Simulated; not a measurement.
What PBE and PBE0 cost for C6H6

C6H6 has 12 atoms, and is taken here with a charge of +1 and with spin multiplicity 2. A run at the PBE0-D4/def2-SVP level (114 basis functions) finished in 12 s, on 4 threads of an AMD EPYC (Zen 3). Every run below took under five minutes.

Neighbour distances: C–C 1.22 to 1.40 Å, C–H 1.07 to 1.09 Å. Single points, computed with an electronic-structure code. Settings: unrestricted. Each one ran with 4 threads of an AMD EPYC (Zen 3).

Method     Basis                     Energy (hartree)  Wall time  Notes
LDA        def2-TZVPP                −229.74273        21 s
PBE-D4     def2-TZVPP                −231.62286        31 s
r²SCAN-D4  def2-TZVPP                −231.78605        44 s
B3LYP-D4   def2-TZVPP                −231.94882        31 s
PBE0-D4    def2-SVP (114 functions)  −231.38655        12 s
ωB97M-V    def2-TZVPP                −231.81475        60 s
B2PLYP     def2-TZVPP                −231.71221        52 s       6 frozen orbitals

No ratio to PBE-D4/def2-TZVPP is drawn for the higher levels, because of different settings or searches for a lower state.

The PBE0-D4/def2-SVP run was launched with:
    dft run input.yaml --threads 4 --pin off --max-ram 10240MiB --backend cpu --events-out ev --progress --plain --runs-dir out

Each time is the wall time of a single run on a shared host, where other jobs can slow it. The times of the program are those of a development build of December 2026. Unless noted, its times include a search for a lower state from other starts. Results belong to these settings; their convergence is not shown here.
